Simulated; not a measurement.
# How long does r²SCAN take for C2H8BSe?

C2H8BSe (SMILES B[SeH+]CC) has 12 atoms, and is taken here with a charge of +1 and with spin multiplicity 1. A run at the r²SCAN-D4/def2-SVP level (114 basis functions) needed 3.9 s, on 2 threads of an Intel Xeon at 2.5 GHz (Skylake/Cascade Lake). Every run below took under ten seconds.

Neighbour distances include: C–Se 2.01 Å, B–Se 1.94 Å, C–C 1.51 Å, Se–H 1.46 Å. Single points, run with an electronic-structure code. Hardware for each run: 2 threads of an Intel Xeon at 2.5 GHz (Skylake/Cascade Lake).
- r²SCAN-D4 (def2-SVP, 114 functions; no search from other starts): 3.9 s; energy −2506.67650 hartree
- HF (STO-3G, 41 functions): 0.66 s; energy −2477.19630 hartree

No ratio is drawn from the two times, since the runs differ in settings.

The r²SCAN-D4/def2-SVP run was launched with `dft run input.yaml --threads 2 --pin off --max-ram 4350MiB --events-out events.jsonl --progress --plain --runs-dir runs`.

Each time is the wall time of a single run on a host shared with other jobs, which makes it rough. The times of the program are those of a development build of December 2026. Unless noted, its times include a search for a lower state from other starts. The results hold for the settings shown, and need not be converged.
